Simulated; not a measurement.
# How long does PBE0 take for H2SO?

H2SO has 4 atoms, and is taken here as neutral and with spin multiplicity 3, which need not be its ground state. A geometry optimisation at the PBE0/def2-TZVP level (80 basis functions) took 31 s, on 1 thread of an Intel Xeon 6975P-C (Granite Rapids). Every run below took under a minute.

Neighbour distances at the start: S–O 1.82 Å, S–H 1.48 Å, O–H 0.96 Å. Geometry optimisation, computed with an electronic-structure code. Settings: def2-TZVP (80 functions); unrestricted. PBE0 took 31 s on 1 thread of an Intel Xeon 6975P-C (Granite Rapids). Result: energy −474.32356 hartree, dipole 0.84 D.

Another geometry was used too. Neighbour distances: S–O 1.66 Å, S–H 1.35 Å, O–H 0.96 Å. Single point, run with an electronic-structure code. Settings: def2-SVP (42 functions); unrestricted; no search from other starts. r²SCAN-D4 took 3.6 s on 1 thread of an Intel Xeon at 2.5 GHz (Skylake/Cascade Lake). Result: energy −474.18204 hartree.

A busy host probably lengthened the run of r²SCAN-D4.

The PBE0/def2-TZVP run was launched with `dft run in.yaml --threads 1 --pin off --events-out ev --progress --plain --max-ram 2176MiB`.

Each time is the wall time of a single run on a host shared with other jobs, which makes it rough. The times of the program are those of a development build of December 2026. Unless noted, its times include a search for a lower state from other starts. Results belong to these settings; their convergence is not shown here.
